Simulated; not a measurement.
# What PBE0 and CCSD(T) cost for BSiHOF

BSiHOF (SMILES F[B-]1=[SiH]O1) has 5 atoms, and is taken here with a charge of −1 and with spin multiplicity 1. A run at the CCSD(T)/def2-SVPD level (98 basis functions) took 8.4 s, on 1 thread of an Intel Xeon 6975P-C (Granite Rapids).

Neighbour distances include: Si–O 2.03 Å, B–Si 1.97 Å, B–F 1.38 Å, B–O 1.33 Å. Single points, run with an electronic-structure code. Each one ran with 1 thread of an Intel Xeon 6975P-C (Granite Rapids).
- PBE0 (def2-TZVPD, 169 functions; also forces): 3.6 s; energy −489.87934 hartree, HOMO–LUMO gap 4.36 eV
- MP2 (def2-TZVPPD, 182 functions; 8 frozen orbitals): 4.5 s; energy −489.37977 hartree, correlation energy −0.71057 hartree
- CCSD(T) (def2-SVPD, 98 functions; 8 frozen orbitals): 8.4 s; energy −488.95427 hartree, correlation energy −0.61976 hartree

No ratio to PBE0/def2-TZVPD is drawn for MP2/def2-TZVPPD or CCSD(T)/def2-SVPD, since the runs differ in settings.

The CCSD(T)/def2-SVPD run was launched with `dft run input.yaml --threads 1 --pin off --max-ram 2610MiB --events-out events.jsonl --progress --plain --runs-dir runs`.

Times are wall-clock times, each measured once on a host shared with other jobs, which makes it rough. The times of the program are those of a development build of December 2026. Unless noted, its times include a search for a lower state from other starts. Results belong to these settings; their convergence is not shown here.
